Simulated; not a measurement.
# How long does CCSD(T) take for C4H8Ge?

C4H8Ge (SMILES C#CC[CH2][GeH3]) has 13 atoms, and is taken here as neutral and with spin multiplicity 1. A run at the CCSD(T)/def2-TZVPP level (284 basis functions) finished in 5.0 s, on one NVIDIA H100 GPU and 2 threads of an AMD EPYC 7R13 (Zen 3). Every run below took under ten seconds.

Neighbour distances: Ge–C 1.96 Å, C–C 1.20 to 1.53 Å, Ge–H 1.54 Å, C–H 1.06 to 1.10 Å. Single points, run with an electronic-structure code. Each run used one NVIDIA H100 GPU and 2 threads of an AMD EPYC 7R13 (Zen 3).

| Method | Basis | Energy (hartree) | Correlation energy (hartree) | HOMO–LUMO gap (eV) | Dipole (D) | Wall time | Notes |
| --- | --- | --- | --- | --- | --- | --- | --- |
| PBE-D4 | def2-TZVPP (284 functions) | −2233.68936 | – | 6.20 | 0.19 | 2.4 s | also forces |
| r²SCAN-D4 | def2-TZVPP (284 functions) | −2234.11174 | – | 6.79 | 0.22 | 3.0 s | also forces |
| PBE0-D4 | def2-TZVPP (284 functions) | −2233.76627 | – | 8.25 | – | 1.7 s |  |
| ωB97M-V | def2-TZVPP (284 functions) | −2234.01765 | – | 12.11 | 0.21 | 3.1 s | also forces |
| ωB97X-V | def2-TZVPP (284 functions) | −2233.98445 | – | 12.55 | – | 3.3 s |  |
| B2PLYP | def2-TZVPP (284 functions) | −2233.70463 | – | – | – | 2.4 s | 13 frozen orbitals |
| MP2 | def2-QZVPP (557 functions) | −2232.74848 | −1.21916 | – | – | 4.1 s | 13 frozen orbitals |
| CCSD(T) | def2-TZVPP (284 functions) | −2232.47589 | −0.99543 | – | – | 5.0 s | 13 frozen orbitals |

No ratio to PBE-D4/def2-TZVPP is drawn for the higher levels, because of different settings or a GPU on a shared host.

The CCSD(T)/def2-TZVPP run was launched with `dft run in.yaml --threads 2 --pin off --events-out ev --progress --plain --max-ram 22528MiB --backend cuda --devices 0, --max-vram 18GiB`.

Each time is the wall time of a single run on a shared host, where other jobs can slow it. Other jobs may have used the GPU too. The times of the program are those of a development build of December 2026. Unless noted, its times include a search for a lower state from other starts. Results belong to these settings; their convergence is not shown here.
